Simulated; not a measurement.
# What PBE and CCSDT(Q) cost for BAsH2

BAsH2 has 4 atoms, and is taken here with a charge of +1 and with spin multiplicity 2. A run at the CCSDT(Q)/cc-pVTZ level (101 basis functions) finished in 18 s, on one NVIDIA H100 GPU and 2 threads of an AMD EPYC 7R13 (Zen 3). Every run below took under ten minutes.

Neighbour distances: B–As 1.85 Å, B–H 1.20 Å. Single points, run with an electronic-structure code.

| Method | Basis | Energy (hartree) | Correlation energy (hartree) | Wall time | Hardware | Notes |
| --- | --- | --- | --- | --- | --- | --- |
| PBE | cc-pVTZ (101 functions) | −2261.18501 | – | 4.7 s | 1 × NVIDIA H100 + 2 threads, AMD EPYC 7R13 (Zen 3) | unrestricted |
| r²SCAN | cc-pVTZ (101 functions) | −2261.53473 | – | 3.4 s | 1 × NVIDIA H100 + 2 threads, AMD EPYC 7R13 (Zen 3) | unrestricted; also forces |
| HF | cc-pVTZ (101 functions) | −2259.73893 | – | 7.0 s | 1 thread, AMD EPYC 7R13 (Zen 3) | unrestricted |
| B3LYP | cc-pVTZ (101 functions) | −2261.61778 | – | 1.5 s | 1 × NVIDIA H100 + 2 threads, AMD EPYC 7R13 (Zen 3) | unrestricted |
| PBE0 | cc-pVTZ (101 functions) | −2261.25498 | – | 3.7 s | 1 × NVIDIA H100 + 2 threads, AMD EPYC 7R13 (Zen 3) | unrestricted; also forces |
| r²SCAN0 | cc-pVTZ (101 functions) | −2261.52006 | – | 2.4 s | 1 × NVIDIA H100 + 2 threads, AMD EPYC 7R13 (Zen 3) | unrestricted |
| B2PLYP | cc-pVTZ (101 functions) | −2261.12701 | – | 2.3 s | 1 × NVIDIA H100 + 2 threads, AMD EPYC 7R13 (Zen 3) | 15 frozen orbitals; unrestricted |
| RPA@PBE | cc-pVTZ (101 functions) | −2260.07938 | −0.37796 | 2.7 s | 1 × NVIDIA H100 + 2 threads, AMD EPYC 7R13 (Zen 3) | 15 frozen orbitals; unrestricted |
| CCSD(T) | cc-pVTZ (101 functions) | −2259.95645 | −0.22143 | 3.9 s | 1 × NVIDIA H100 + 2 threads, AMD EPYC 7R13 (Zen 3) | 15 frozen orbitals; restricted open-shell; also forces |
| CCSD(T) | def2-QZVPP (206 functions) | −2259.97158 | −0.23199 | 8.2 min | 1 thread, Arm Neoverse V1 | 15 frozen orbitals; restricted open-shell |
| CCSDT(Q) | cc-pVTZ (101 functions) | −2259.95818 | −0.22315 | 18 s | 1 × NVIDIA H100 + 2 threads, AMD EPYC 7R13 (Zen 3) | 15 frozen orbitals; restricted open-shell |

No ratio to PBE/cc-pVTZ is drawn for the higher levels, because of different hardware or settings or searches for a lower state. CCSDT(Q)/cc-pVTZ lies 1.73 millihartree below CCSD(T)/cc-pVTZ.

The CCSDT(Q)/cc-pVTZ run was launched with `dft run in.yaml --threads 2 --pin off --events-out ev --progress --plain --max-ram 15360MiB --backend cuda --devices 0, --max-vram 18GiB`.

Each time is the wall time of a single run on a host shared with other jobs, which makes it rough. Other jobs may have used the GPU too. The program was a development build of December 2026, and later builds may differ in speed. Unless noted, its times include a search for a lower state from other starts. The results hold for the settings shown, and need not be converged.
